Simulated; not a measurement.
# The cost of calculations on C2H9AlS

C2H9AlS has 13 atoms, and is taken here with a charge of −1 and with spin multiplicity 2. A run at the PBE0-D4/def2-TZVPD level (244 basis functions) needed 20 s, on 4 threads of an Arm Neoverse V1, building on an earlier run.

Neighbour distances: Al–S 2.47 Å, C–S 1.81 Å, Al–H 1.60 to 1.61 Å, C–H 1.10 Å. Single points, computed with an electronic-structure code. Settings: def2-TZVPD (244 functions); unrestricted; no search from other starts; started from an earlier run. Hardware for each run: 4 threads of an Arm Neoverse V1.
- PBE-D4: 7.5 s; energy −721.84438 hartree
- r²SCAN-D4: 27 s; energy −722.15747 hartree
- PBE0-D4: 20 s; energy −721.91545 hartree

No ratio to PBE-D4 is drawn for r²SCAN-D4 or PBE0-D4, because of a start from an earlier run. The highest filled level lies above zero in at least one run, where the extra charge is then held only by the finite basis.

The PBE0-D4 run was launched with `dft run in.yaml --threads 4 --pin off --events-out ev --progress --plain --max-ram 3916MiB`.

Each time is the wall time of a single run on a host shared with other jobs, which makes it rough. The program was a development build of December 2026, and later builds may differ in speed. Results belong to these settings; their convergence is not shown here.
